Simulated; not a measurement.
# Timings for C2H8BIn: HF and r²SCAN

C2H8BIn has 12 atoms, and is taken here as neutral and with spin multiplicity 1. A run at the r²SCAN-D4/def2-SVP level (108 basis functions) took 2.3 s, on 2 threads of an Arm Neoverse V1. Every run below took under ten seconds.

Neighbour distances: In–B 2.69 Å, B–C 1.62 to 1.63 Å, C–H 1.09 to 1.11 Å, B–H 1.28 Å. Single points, computed with an electronic-structure code. Each one ran with 2 threads of an Arm Neoverse V1.
- r²SCAN-D4 (def2-SVP, 108 functions; no search from other starts; core potential): 2.3 s; energy −295.94160 hartree
- HF (STO-3G, 50 functions): 0.42 s; energy −5786.68225 hartree

No ratio is drawn from the two times, since the runs differ in settings.

The r²SCAN-D4/def2-SVP run was launched with `dft run input.yaml --threads 2 --pin off --max-ram 4350MiB --events-out events.jsonl --progress --plain --runs-dir runs`.

Times are wall-clock times, each measured once on a shared host, where other jobs can slow it. The program was a development build of December 2026, and later builds may differ in speed. Unless noted, its times include a search for a lower state from other starts. Results belong to these settings; their convergence is not shown here.
